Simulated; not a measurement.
KSb: results and run times by method

The system is a crystal of composition KSb. A relaxation of cell and atoms at the r²SCAN level (16 atoms, 4×4×2 k mesh) finished in 2.6 min, on 4 threads of an Arm Neoverse V1. Every run below took under five minutes.

Starting cell: 16 atoms, space group P2_1/c, edges of 7.227, 6.999 and 13.488 Å, angles of 90°, 115° and 90°, 38.63 Å³ per atom. Relaxations of cell and atoms, computed with an electronic-structure code. Settings: a 4×4×2 k mesh; no spin polarisation.

Method  Basis        Relaxed volume (Å³/atom)  Gap (eV)  Wall time  Hardware
PBE     PAW, 420 eV  39.62                     0.69      3.9 min    4 threads, Intel Xeon at 2.5 GHz (Skylake/Cascade Lake)
r²SCAN  PAW, 500 eV  38.59                     0.95      2.6 min    4 threads, Arm Neoverse V1

No ratio is drawn from the two times, since the runs differ in hardware and settings.

The r²SCAN run was launched with:
    dft run input.yaml --threads 4 --pin off --max-ram 8192MiB --backend cpu --events-out ev --progress --plain --runs-dir out

Each time is the wall time of a single run on a shared host, where other jobs can slow it. The times of the program are those of a development build of December 2026. Gaps are read on the k mesh, which can miss the band edges. Results belong to these settings; their convergence is not shown here.
